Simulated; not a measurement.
# How long does r²SCAN take for VGa2S4?

The system is a crystal of composition VGa2S4. A run at the r²SCAN level (7 atoms, 12×12×4 k mesh) took 72 s, on 1 thread of an Intel Xeon 6975P-C (Granite Rapids). Every run below took under five minutes.

Cell: 7 atoms, space group P-3m1, edges of 3.724, 3.724 and 13.000 Å, angles of 90°, 90° and 120°, 22.31 Å³ per atom. Single points with forces, stress and populations, run with an electronic-structure code. Settings: spin-polarised. Each run used 1 thread of an Intel Xeon 6975P-C (Granite Rapids).
- PBE (plane waves to 420 eV with PAW; 6×6×2 mesh): 9.9 s; no gap, pressure 0.0 GPa, largest force 0.088 eV/Å, net moment 2.81 μB
- r²SCAN (plane waves to 500 eV with PAW; 12×12×4 mesh): 72 s; no gap, pressure −1.6 GPa, largest force 0.665 eV/Å, net moment 2.99 μB

No ratio is drawn from the two times, since the runs differ in settings.

The r²SCAN run was launched with `dft run input.yaml --threads 1 --pin off --max-ram 2560MiB --backend cpu --events-out ev --progress --plain --runs-dir out`.

Times are wall-clock times, each measured once on a shared host, where other jobs can slow it. The program was a development build of December 2026, and later builds may differ in speed. With spin, its times can include a search for a lower state. Some runs may not have reached the lowest state. Results belong to these settings; their convergence is not shown here.
